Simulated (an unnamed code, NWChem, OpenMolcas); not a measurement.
# C4H11N: results and run times by method

C4H11N (SMILES CCCCN) has 16 atoms, and is taken here as neutral and with spin multiplicity 3, which need not be its ground state. A run at the MP2/6-31G* level (92 basis functions) took 62 s in NWChem, on 1 thread of an Intel Xeon 6975P-C (Granite Rapids).

Neighbour distances: C–N 1.46 Å, C–C 1.52 Å, N–H 1.01 Å, C–H 1.09 to 1.10 Å. Single points, computed with NWChem 7.3.0. Settings: 6-31G* (92 functions); unrestricted.

| Method | Energy (hartree) | Correlation energy (hartree) | Dipole (D) | Wall time | Hardware | Notes |
| --- | --- | --- | --- | --- | --- | --- |
| PBE | −213.23855 | – | 1.17 | 3.9 min | 1 thread, AMD EPYC 9R45 (Zen 5) |  |
| M06-L | −213.48891 | – | 1.31 | 6.2 min | 1 thread, Intel Xeon Platinum 8375C (Ice Lake) |  |
| r²SCAN | −213.39647 | – | 1.67 | 3.4 min | 1 thread, AMD EPYC 9R45 (Zen 5) |  |
| HF | −212.06122 | – | 2.43 | 67 s | 1 thread, Intel Xeon 6975P-C (Granite Rapids) |  |
| B3LYP | −213.53931 | – | 1.41 | 62 s | 1 thread, Intel Xeon Platinum 8375C (Ice Lake) |  |
| CAM-B3LYP | −213.40016 | – | – | 2.5 min | 1 thread, Intel Xeon Platinum 8375C (Ice Lake) |  |
| PBE0 | −213.27229 | – | 1.63 | 65 s | 1 thread, Intel Xeon Platinum 8375C (Ice Lake) |  |
| B2PLYP | −213.24803 | – | – | 71 s | 1 thread, Intel Xeon Platinum 8375C (Ice Lake) | 5 frozen orbitals |
| MP2 | −212.72423 | −0.66301 | – | 62 s | 1 thread, Intel Xeon 6975P-C (Granite Rapids) | 5 frozen orbitals |

At the same numerical settings on the same kind of machine, r²SCAN took about 0.87 times as long as PBE. A ratio under one can come from fewer iterations or a quieter host. No ratio to PBE is drawn for the other higher levels, since the runs differ in hardware or settings.

The geometry is the same as above. Single points, run with the unnamed code. Settings: STO-3G (36 functions); unrestricted. Each run used 1 thread of an Intel Xeon Platinum 8259CL (Cascade Lake).

| Method | Energy (hartree) | Correlation energy (hartree) | Notes |
| --- | --- | --- | --- |
| MP2 | −209.55974 | −0.23788 | 5 frozen orbitals |
| CCSD(T) | −209.65378 | −0.33191 | 5 frozen orbitals |
| CCSDT(Q) | −209.65523 | −0.33333 | 5 frozen orbitals |

No ratio to MP2 is drawn for CCSD(T) or CCSDT(Q), because of searches for a lower state. MP2 gives 72 % of the correlation energy of CCSD(T). The T1 diagnostic reaches 0.056, so coupled cluster is less dependable here than usual.

The geometry is the same as above. Single points, computed with OpenMolcas 26.06. Settings: 6-31G* (92 functions); unrestricted. Each one ran with 1 thread of an Arm Neoverse V2.

| Method | Energy (hartree) | Dipole (D) |
| --- | --- | --- |
| PBE | −213.23856 | 1.17 |
| r²SCAN | −213.39644 | 1.67 |
| HF | −212.06122 | 2.43 |
| B3LYP | −213.53932 | 1.41 |

The MP2/6-31G* run was launched with `nwchem c4h11n.nw > c4h11n.out`.

Times are wall-clock times, each measured once on a host shared with other jobs, which makes it rough. The results hold for the settings shown, and need not be converged.
